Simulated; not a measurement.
# GaAlHS at 12 levels of theory: results, times and hardware

GaAlHS has 4 atoms, and is taken here as neutral and with spin multiplicity 2. A run at the CCSDT(Q)/cc-pVDZ level (68 basis functions) needed 2.9 min, on 1 thread of an Arm Neoverse V2.

Neighbour distances: Ga–S 2.23 Å, Ga–Al 2.39 Å, Al–H 1.59 Å. Single points, computed with an electronic-structure code. Settings: cc-pVDZ (68 functions); unrestricted. Hardware for each run: 1 thread of an Arm Neoverse V2.

| Method | Energy (hartree) | Correlation energy (hartree) | Wall time | Notes |
| --- | --- | --- | --- | --- |
| BLYP | −2566.10402 | – | 18 s |  |
| PBE | −2565.43035 | – | 22 s |  |
| r²SCAN | −2565.95841 | – | 42 s |  |
| HF | −2563.23367 | – | 19 s |  |
| B3LYP | −2566.11283 | – | 8.5 s |  |
| PBE0 | −2565.51741 | – | 10 s |  |
| ωB97M-V | −2565.87430 | – | 29 s |  |
| B2PLYP | −2565.34893 | – | 11 s | 24 frozen orbitals |
| RPA@PBE | −2563.62232 | −0.43865 | 24 s | 24 frozen orbitals |
| CCSD(T) | −2563.50829 | −0.27463 | 76 s | 24 frozen orbitals |
| BCCD(T) | −2563.50817 | −0.27450 | 79 s | 24 frozen orbitals |
| CCSDT(Q) | −2563.51258 | −0.27891 | 2.9 min | 24 frozen orbitals |

No ratio to PBE is drawn for the higher levels, because of searches for a lower state. CCSDT(Q) lies 4.29 millihartree below CCSD(T). The T1 diagnostic reaches 0.052, so coupled cluster is less dependable here than usual.

The CCSDT(Q) run was launched with `dft run in.yaml --threads 1 --pin off --events-out ev --progress --plain --max-ram 2393MiB`.

Each time is the wall time of a single run on a shared host, where other jobs can slow it. The times of the program are those of a development build of December 2026. Unless noted, its times include a search for a lower state from other starts. The results hold for the settings shown, and need not be converged.
